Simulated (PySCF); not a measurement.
# The cost of calculations on HfNH3I4

HfNH3I4 has 9 atoms, and is taken here as neutral and with spin multiplicity 1. A run at the CCSD(T)/def2-SVP level (165 basis functions) needed 15 min in PySCF, on 2 threads of an Intel Xeon 6975P-C (Granite Rapids).

Neighbour distances: Hf–I 2.68 to 2.69 Å, Hf–N 2.07 Å, I–H 1.77 Å, N–H 1.01 to 1.02 Å. No bond of normal length joins HfNH2I3 and HI, which come within 1.50 Å. The geometry comes from a search for a transition state. Single points, run with PySCF 2.14.0. Settings: density fitting; core potential. Hardware for each run: 2 threads of an Intel Xeon 6975P-C (Granite Rapids).

| Method | Basis | Energy (hartree) | Correlation energy (hartree) | HOMO–LUMO gap (eV) | Dipole (D) | Wall time | Notes |
| --- | --- | --- | --- | --- | --- | --- | --- |
| PBE-D4 | def2-TZVPP (329 functions) | −1295.61573 | – | 2.50 | 3.55 | 74 s |  |
| SVWN5 | def2-TZVPP (329 functions) | −1293.51208 | – | 2.44 | 3.59 | 66 s |  |
| r²SCAN-D4 | def2-TZVPP (329 functions) | −1296.16482 | – | 2.89 | 3.68 | 95 s |  |
| B3LYP-D4 | def2-TZVPP (329 functions) | −1296.11546 | – | 3.91 | 3.62 | 39 s |  |
| PBE0-D4 | def2-TZVPP (329 functions) | −1295.68657 | – | 4.33 | 3.65 | 38 s |  |
| ωB97M-V | def2-TZVPP (329 functions) | −1295.51792 | – | 8.36 | 3.63 | 2.4 min |  |
| PBE-QIDH | def2-TZVPP (329 functions) | −1294.98378 | – | – | – | 39 s | 17 frozen orbitals |
| MP2 | def2-TZVPP (329 functions) | −1293.16125 | −2.56303 | – | – | 18 s | 17 frozen orbitals |
| CCSD(T) | def2-SVP (165 functions) | −1291.42708 | −0.95864 | – | – | 15 min | 17 frozen orbitals |

At the same numerical settings on the same kind of machine, ωB97M-V/def2-TZVPP took about 2.0 times as long as PBE-D4/def2-TZVPP, PBE-QIDH/def2-TZVPP about 0.53 times and MP2/def2-TZVPP about 0.24 times. A ratio under one can come from fewer iterations or a quieter host. No ratio to PBE-D4/def2-TZVPP is drawn for CCSD(T)/def2-SVP, since the runs differ in settings.

The CCSD(T)/def2-SVP run was launched with `python input.py`.

Each time is the wall time of a single run on a shared host, where other jobs can slow it. The results hold for the settings shown, and need not be converged.
